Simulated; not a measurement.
# CH6BGaO2: results and run times by method

CH6BGaO2 has 11 atoms, and is taken here as neutral and with spin multiplicity 1. A run at the CCSD(T)/def2-SVP level (118 basis functions) finished in 31 s, on 2 threads of an Intel Xeon at 2.5 GHz (Skylake/Cascade Lake). Every run below took under a minute.

Neighbour distances include: Ga–O 2.02 to 2.21 Å, C–O 1.49 Å, B–O 1.58 Å, B–C 1.60 Å. Single points, computed with an electronic-structure code. Each run used 2 threads of an Intel Xeon at 2.5 GHz (Skylake/Cascade Lake).
- MP2 (def2-TZVPP, 256 functions; 13 frozen orbitals): 17 s; energy −2140.13810 hartree, correlation energy −0.99075 hartree
- CCSD(T) (def2-SVP, 118 functions; 13 frozen orbitals): 31 s; energy −2139.52100 hartree, correlation energy −0.87710 hartree

No cost ratio is given, since the runs differ in settings.

Another geometry was used too. Neighbour distances include: Ga–O 1.95 to 2.21 Å, C–O 1.46 Å, B–O 1.59 Å, B–C 1.64 Å. Single point, computed with an electronic-structure code. Settings: def2-SVP (118 functions); no search from other starts. r²SCAN-D4 took 5.4 s on 2 threads of an Intel Xeon at 2.5 GHz (Skylake/Cascade Lake). Result: energy −2141.37068 hartree.

The CCSD(T)/def2-SVP run was launched with `dft run input.yaml --threads 2 --pin off --max-ram 4350MiB --events-out events.jsonl --progress --plain --runs-dir runs`.

Each time is the wall time of a single run on a host shared with other jobs, which makes it rough. The times of the program are those of a development build of December 2026. Unless noted, its times include a search for a lower state from other starts. Results belong to these settings; their convergence is not shown here.
